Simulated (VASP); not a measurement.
# What PBE and r²SCAN cost for InGaSeS4

The system is a crystal of composition InGaSeS4. A run at the r²SCAN level (7 atoms, 8×8×8 k mesh) finished in 38 min in VASP, with 1 MPI rank on an AMD EPYC (Zen 5).

Cell: 7 atoms, space group I-4, edges of 6.374 Å, angles of 121.8°, 121.8° and 86.9°, 25.41 Å³ per atom. Single points with forces and stress, computed with VASP 6.6.1. Settings: an 8×8×8 k mesh; no spin polarisation.

| Method | Basis | Gap (eV) | Pressure (GPa) | Largest force (eV/Å) | Wall time | Hardware | Notes |
| --- | --- | --- | --- | --- | --- | --- | --- |
| PBE | PAW (Ga_d, In_d, S, Se), 500 eV | 0.51 | −0.1 | 0.011 | 7.9 min | 1 MPI rank, Intel Xeon | also fields on a grid |
| r²SCAN | PAW (Ga_d, In_d, S, Se), 550 eV | 0.62 | −1.8 | 0.222 | 38 min | 1 MPI rank, AMD EPYC (Zen 5) |  |

No ratio is drawn from the two times, since the runs differ in hardware and settings. The time of r²SCAN includes a first step with PBE, which took 7.7 min.

Each step of the r²SCAN run was launched with `mpirun -np 1 vasp_std > vasp.out`.

Each time is the wall time of a single run on a host shared with other jobs, which makes it rough. Gaps are read on the k mesh, which can miss the band edges. Results belong to these settings; their convergence is not shown here.
